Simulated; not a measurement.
# What PBE and HSE06 cost for Mg32O31

The system is a supercell of composition Mg32O31 with a charge of −1 per cell. A run at the HSE06 level (63 atoms, 1×1×1 k mesh) took 53 s, on one NVIDIA H100 GPU and 2 threads of an AMD EPYC 7R13 (Zen 3). Every run below took under a minute.

Cell: 63 atoms, edges of 8.429 Å, angles of 90°, 9.51 Å³ per atom. Single points with forces, populations and analysis of states, run with an electronic-structure code. Settings: spin-polarised. Each one ran with one NVIDIA H100 GPU and 2 threads of an AMD EPYC 7R13 (Zen 3).
- PBE (plane waves to 420 eV with PAW; 1×1×1 shifted mesh; symmetry off): 9.2 s; gap 0.11 eV, largest force 0.093 eV/Å, net moment 0.99 μB
- PBEsol (plane waves to 420 eV with PAW; 1×1×1 mesh): 7.3 s; gap 0.08 eV, largest force 0.303 eV/Å, net moment 0.96 μB
- r²SCAN (plane waves to 500 eV with PAW; 1×1×1 shifted mesh; symmetry off): 13 s; gap 0.20 eV, largest force 0.180 eV/Å, net moment 1.00 μB
- HSE06 (plane waves to 420 eV with PAW; 1×1×1 mesh): 53 s; gap 0.42 eV, largest force 0.338 eV/Å, net moment 1.00 μB

No ratio to PBE is drawn for r²SCAN or HSE06, since the runs differ in settings. From PBEsol to HSE06 the gap goes from 0.08 to 0.42 eV. At one k point in this cell, the results of HSE06 may be off.

The HSE06 run was launched with `dft run in.yaml --threads 2 --pin off --max-ram 20900MiB --runs-dir r --events-out ev --progress --plain --backend cuda --devices 0, --max-vram 18GiB`.

Each time is the wall time of a single run on a shared host, where other jobs can slow it. Other jobs may have used the GPU too. The times of the program are those of a development build of December 2026. With spin, its times can include a search for a lower state. Gaps lie between the cell's highest filled and lowest empty level on the k mesh. The 1×1×1 mesh is coarse, and a denser one would cost more. Results belong to these settings; their convergence is not shown here.
